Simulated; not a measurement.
Timings for BGeSiH: PBE, CCSDT(Q) and more

BGeSiH has 4 atoms, and is taken here as neutral and with spin multiplicity 3, which need not be its ground state. A run at the CCSDT(Q)/cc-pVTZ level (121 basis functions) needed 67 s, on one NVIDIA H100 GPU and 2 threads of an AMD EPYC 7R13 (Zen 3).

Neighbour distances: Ge–Si 2.64 Å, B–Ge 1.87 Å, B–Si 1.91 Å, B–H 1.24 Å. Single points, run with an electronic-structure code. Settings: cc-pVTZ (121 functions); unrestricted.

Method    Energy (hartree)  Correlation energy (hartree)  Wall time  Hardware                                            Notes
PBE       −2391.35406       –                             10 s       1 × NVIDIA H100 + 2 threads, AMD EPYC 7R13 (Zen 3)
r²SCAN    −2391.79847       –                             16 s       1 × NVIDIA H100 + 2 threads, AMD EPYC 7R13 (Zen 3)
HF        −2389.45579       –                             39 s       1 thread, AMD EPYC 7R13 (Zen 3)
B3LYP     −2391.91307       –                             13 s       1 × NVIDIA H100 + 2 threads, AMD EPYC 7R13 (Zen 3)
PBE0      −2391.42883       –                             15 s       1 × NVIDIA H100 + 2 threads, AMD EPYC 7R13 (Zen 3)
ωB97M-V   −2391.69356       –                             27 s       1 × NVIDIA H100 + 2 threads, AMD EPYC 7R13 (Zen 3)
B2PLYP    −2391.28551       –                             20 s       1 × NVIDIA H100 + 2 threads, AMD EPYC 7R13 (Zen 3)  20 frozen orbitals
RPA@PBE   −2389.94304       −0.52858                      35 s       1 × NVIDIA H100 + 2 threads, AMD EPYC 7R13 (Zen 3)  20 frozen orbitals
CCSD(T)   −2389.79190       −0.33608                      19 s       1 × NVIDIA H100 + 2 threads, AMD EPYC 7R13 (Zen 3)  20 frozen orbitals
CCSDT(Q)  −2389.79612       −0.34030                      67 s       1 × NVIDIA H100 + 2 threads, AMD EPYC 7R13 (Zen 3)  20 frozen orbitals

No ratio to PBE is drawn for the higher levels, because of searches for a lower state. CCSDT(Q) lies 4.22 millihartree below CCSD(T).

Another geometry was used too. Neighbour distances: Ge–Si 2.27 Å, B–Ge 2.30 Å, B–Si 1.81 Å, B–H 1.19 Å. Single points, run with an electronic-structure code. Settings: cc-pVDZ (64 functions). Each one ran with 1 thread of an Arm Neoverse V2.

Method            Energy (hartree)  Wall time  Notes
PBE               −2391.29988       13 s       unrestricted
SC-NEVPT2(10,10)  −2389.65350       20 s       frozen core; restricted open-shell

No cost ratio is given, since the runs differ in settings.

The CCSDT(Q)/cc-pVTZ run was launched with:
    dft run in.yaml --threads 2 --pin off --events-out ev --progress --plain --max-ram 24576MiB --backend cuda --devices 0, --max-vram 18GiB

Times are wall-clock times, each measured once on a shared host, where other jobs can slow it. Other jobs may have used the GPU too. The times of the program are those of a development build of December 2026. Unless noted, its times include a search for a lower state from other starts. Results belong to these settings; their convergence is not shown here.
